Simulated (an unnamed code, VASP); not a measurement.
# Mg24NF48 at 3 levels of theory: results, times and hardware

The system is a supercell of composition Mg24NF48. A run at the HSE06 level (73 atoms, 1×1×1 shifted k mesh) took 46 s in the unnamed code, on one NVIDIA GB300 GPU and 8 threads of an Arm Neoverse V2.

Cell: 73 atoms, edges of 9.277, 9.277 and 9.187 Å, angles of 90°, 10.83 Å³ per atom. Single points with forces, populations and analysis of states, run with the unnamed code. Settings: a 1×1×1 shifted k mesh; spin-polarised; symmetry off. Each one ran with one NVIDIA GB300 GPU and 8 threads of an Arm Neoverse V2.
- r²SCAN (plane waves to 500 eV with PAW): 8.4 s; gap 2.54 eV, largest force 0.157 eV/Å, net moment 1.00 μB
- HSE06 (plane waves to 420 eV with PAW): 46 s; gap 4.05 eV, largest force 0.523 eV/Å, net moment 1.00 μB

No ratio is drawn from the two times, since the runs differ in settings.

The cell is the same as above. Single point with forces, stress and populations, computed with VASP 6.6.1. Settings: plane waves to 520 eV with PAW (F, Mg, N); a 1×1×1 shifted k mesh; spin-polarised; symmetry off; PBEsol on one NVIDIA H100 GPU and 1 MPI rank on an AMD EPYC 7R13 (Zen 3). Result: gap 1.41 eV, pressure 0.7 GPa, largest force 0.294 eV/Å, net moment 1.00 μB.

The HSE06 run was launched with `dft run in.yaml --threads 8 --pin off --max-ram 118750MiB --runs-dir r --events-out ev --progress --plain --backend cuda --devices 0,`.

Times are wall-clock times, each measured once on a shared host, where other jobs can slow it. Other jobs may have used the GPU too. The times of the unnamed code are those of a development build of December 2026. With spin, its times can include a search for a lower state. Gaps lie between the cell's highest filled and lowest empty level on the k mesh. The results hold for the settings shown, and need not be converged.
